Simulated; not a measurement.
# How long does CCSD(T) take for CH5CuN?

CH5CuN (SMILES N[CH2][CuH-]) has 8 atoms, and is taken here with a charge of −1 and with spin multiplicity 1. A run at the CCSD(T)/def2-SVPD level (114 basis functions) needed 25 s, on 2 threads of an Arm Neoverse V1. Every run below took under a minute.

Neighbour distances include: Cu–C 1.98 Å, C–N 1.52 Å, Cu–H 1.57 Å, N–H 1.02 Å. Single points, run with an electronic-structure code. Each run used 2 threads of an Arm Neoverse V1.

| Method | Basis | Energy (hartree) | Correlation energy (hartree) | Wall time | Notes |
| --- | --- | --- | --- | --- | --- |
| MP2 | def2-TZVPPD (226 functions) | −1735.47672 | −1.33774 | 5.4 s | 7 frozen orbitals |
| CCSD(T) | def2-SVPD (114 functions) | −1734.62357 | −0.81458 | 25 s | 7 frozen orbitals |

No ratio is drawn from the two times, since the runs differ in settings.

Another geometry was used too. Neighbour distances include: Cu–C 2.04 Å, C–N 1.52 Å, Cu–H 1.52 Å, N–H 1.02 Å. Single point, run with an electronic-structure code. Settings: def2-SVPD (114 functions); no search from other starts. r²SCAN-D4 took 2.4 s on 2 threads of an Arm Neoverse V1. Result: energy −1736.01755 hartree.

The CCSD(T)/def2-SVPD run was launched with `dft run input.yaml --threads 2 --pin off --max-ram 4350MiB --events-out events.jsonl --progress --plain --runs-dir runs`.

Times are wall-clock times, each measured once on a host shared with other jobs, which makes it rough. The program was a development build of December 2026, and later builds may differ in speed. Unless noted, its times include a search for a lower state from other starts. Results belong to these settings; their convergence is not shown here.
